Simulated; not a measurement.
# Timings for Li6S2: PBE, PBE0 and more

Li6S2 has 8 atoms, and is taken here as neutral and with spin multiplicity 3, which need not be its ground state. A run at the PBE0-D4/def2-TZVP level (158 basis functions) finished in 6.5 s, on 4 threads of an AMD EPYC 7R43 (Zen 3). Every run below took under ten seconds.

Neighbour distances: Li–S 2.19 to 2.38 Å, Li–Li 2.61 to 3.07 Å. Single points, computed with an electronic-structure code. Settings: def2-TZVP (158 functions); unrestricted; no search from other starts. Each one ran with 4 threads of an AMD EPYC 7R43 (Zen 3).
- PBE-D4 (started from an earlier run): 3.5 s; energy −841.29944 hartree
- r²SCAN-D4 (started from an earlier run): 7.0 s; energy −841.69717 hartree
- PBE0-D4: 6.5 s; energy −841.38896 hartree

No ratio to PBE-D4 is drawn for r²SCAN-D4 or PBE0-D4, because of different settings or a start from an earlier run.

The PBE0-D4 run was launched with `dft run in.yaml --threads 4 --pin off --events-out ev --progress --plain --max-ram 3916MiB`.

Each time is the wall time of a single run on a host shared with other jobs, which makes it rough. The program was a development build of December 2026, and later builds may differ in speed. The results hold for the settings shown, and need not be converged.
